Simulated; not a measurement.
# What HF and r²SCAN cost for GaGeSiH4

GaGeSiH4 (SMILES [Ga][SiH2][GeH2]) has 7 atoms, and is taken here as neutral and with spin multiplicity 2. A run at the r²SCAN-D4/def2-SVP level (102 basis functions) finished in 3.6 s, on 2 threads of an Arm Neoverse V2. Every run below took under a minute.

Neighbour distances: Ge–Si 2.46 Å, Ga–Si 2.81 Å, Ge–H 1.74 Å, Si–H 1.49 Å. Single points, computed with an electronic-structure code. Settings: unrestricted. Hardware for each run: 2 threads of an Arm Neoverse V2.

| Method | Basis | Energy (hartree) | Wall time | Notes |
| --- | --- | --- | --- | --- |
| r²SCAN-D4 | def2-SVP (102 functions) | −4293.05668 | 3.6 s | no search from other starts |
| HF | STO-3G (49 functions) | −4240.52257 | 10 s |  |

No ratio is drawn from the two times, since the runs differ in settings. ⟨S²⟩ of the unrestricted determinant reaches 1.84, against 0.75 for a pure spin state.

The r²SCAN-D4/def2-SVP run was launched with `dft run input.yaml --threads 2 --pin off --max-ram 4350MiB --events-out events.jsonl --progress --plain --runs-dir runs`.

Each time is the wall time of a single run on a shared host, where other jobs can slow it. The times of the program are those of a development build of December 2026. Unless noted, its times include a search for a lower state from other starts. The results hold for the settings shown, and need not be converged.
